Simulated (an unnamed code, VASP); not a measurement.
# What PBE and r²SCAN cost for TlSbO3

The system is a crystal of composition TlSbO3. A relaxation of cell and atoms at the r²SCAN+rVV10 level (10 atoms, 6×6×6 k mesh) took 47 min in VASP, with 1 MPI rank on an Intel Xeon.

Starting cell: 10 atoms, space group Pm-3m, edges of 5.745 Å, angles of 60°, 13.41 Å³ per atom. Relaxation of cell and atoms, computed with VASP 6.6.1. Settings: plane waves to 660 eV with PAW (O, Sb, Tl_d); a 6×6×6 k mesh; no spin polarisation. r²SCAN+rVV10 took 47 min with 1 MPI rank on an Intel Xeon. Result: relaxed volume 13.14 Å³/atom, no gap.

The time of r²SCAN+rVV10 includes a first relaxation with PBE, which took 8.3 min.

Starting cell: 5 atoms, space group Pm-3m, edges of 4.273 Å, angles of 90°, 15.60 Å³ per atom. Relaxation of cell and atoms, computed with the unnamed code. Settings: plane waves to 420 eV with PAW; a 10×10×10 k mesh; no spin polarisation; PBE on 1 thread of an Intel Xeon 6975P-C (Granite Rapids). Result: relaxed volume 15.71 Å³/atom, no gap.

Each step of the r²SCAN+rVV10 run was launched with `mpirun -np 1 vasp_std > vasp.out`.

Times are wall-clock times, each measured once on a shared host, where other jobs can slow it. The unnamed code was a development build of December 2026. Results belong to these settings; their convergence is not shown here.
